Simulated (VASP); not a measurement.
# The cost of calculations on KGe2S4

The system is a crystal of composition KGe2S4. A run at the HSE06 level (7 atoms, 3×2×3 k mesh) took 37 min in VASP, with 1 MPI rank on an AMD EPYC (Zen 5).

Cell: 7 atoms, space group C2/m, edges of 3.785, 6.573 and 7.186 Å, angles of 116.2°, 74.7° and 90°, 21.90 Å³ per atom. Single points with forces and stress, run with VASP 6.6.1. Settings: no spin polarisation.
- PBE (plane waves to 500 eV with PAW (Ge_d, K_sv, S); 7×4×7 mesh): 5.0 min with 1 MPI rank on an Intel Xeon; no gap, pressure 0.8 GPa, largest force 3.092 eV/Å
- HSE06 (plane waves to 410 eV with PAW (Ge_d, K_sv, S); 3×2×3 mesh): 37 min with 1 MPI rank on an AMD EPYC (Zen 5); no gap, pressure −1.6 GPa, largest force 3.481 eV/Å

No ratio is drawn from the two times, since the runs differ in hardware and settings. The forces show that the atoms are well away from equilibrium. The time of HSE06 includes a first step with PBE, which took 40 s.

Each step of the HSE06 run was launched with `mpirun -np 1 vasp_std > vasp.out`.

Times are wall-clock times, each measured once on a host shared with other jobs, which makes it rough. The 3×2×3 mesh is coarse, and a denser one would cost more. Results belong to these settings; their convergence is not shown here.
